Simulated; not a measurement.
# MgPt2Ga at 2 levels of theory: results, times and hardware

The system is a crystal of composition MgPt2Ga. A relaxation of cell and atoms at the r²SCAN level (4 atoms, 12×12×12 k mesh) finished in 1.9 min, on 1 thread of an Arm Neoverse V1. Every run below took under five minutes.

Starting cell: 4 atoms, space group Fm-3m, edges of 4.438 Å, angles of 60°, 15.45 Å³ per atom. Relaxations of cell and atoms, run with an electronic-structure code. Settings: a 12×12×12 k mesh; no spin polarisation. Hardware for each run: 1 thread of an Arm Neoverse V1.

| Method | Basis | Relaxed volume (Å³/atom) | Gap (eV) | Wall time |
| --- | --- | --- | --- | --- |
| PBE-D3(BJ) | PAW, 420 eV | 14.84 | none | 48 s |
| r²SCAN | PAW, 500 eV | 14.99 | none | 1.9 min |

No ratio is drawn from the two times, since the runs differ in settings.

The r²SCAN run was launched with `dft run input.yaml --threads 1 --pin off --max-ram 2560MiB --backend cpu --events-out ev --progress --plain --runs-dir out`.

Each time is the wall time of a single run on a shared host, where other jobs can slow it. The times of the program are those of a development build of December 2026. Results belong to these settings; their convergence is not shown here.
